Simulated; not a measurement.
# What PBE and r²SCAN cost for Pb2I4

The system is a slab of composition Pb2I4. A run at the r²SCAN level (6 atoms, 6×6×1 k mesh) needed 29 s, on 2 threads of an Arm Neoverse V1.

Cell: 6 atoms, edges of 4.553, 4.553 and 25.764 Å, angles of 90°, 90° and 120°. Single points with forces and stress, run with an electronic-structure code. Settings: a 6×6×1 k mesh; no spin polarisation. Hardware for each run: 2 threads of an Arm Neoverse V1.

| Method | Basis | Gap (eV) | Largest force (eV/Å) | Wall time | Notes |
| --- | --- | --- | --- | --- | --- |
| LDA | PAW, 420 eV | 2.28 | 0.299 | 13 s | also fields on a grid |
| PBE-D3(BJ) | PAW, 420 eV | 2.46 | 0.035 | 12 s |  |
| r²SCAN | PAW, 500 eV | 2.86 | 0.066 | 29 s |  |

No ratio to PBE-D3(BJ) is drawn for r²SCAN, since the runs differ in settings.

The r²SCAN run was launched with `dft run input.yaml --threads 2 --pin off --max-ram 5632MiB --backend cpu --events-out ev --progress --plain --runs-dir out`.

Each time is the wall time of a single run on a host shared with other jobs, which makes it rough. The times of the program are those of a development build of December 2026. Gaps lie between the cell's highest filled and lowest empty level on the k mesh. Results belong to these settings; their convergence is not shown here.
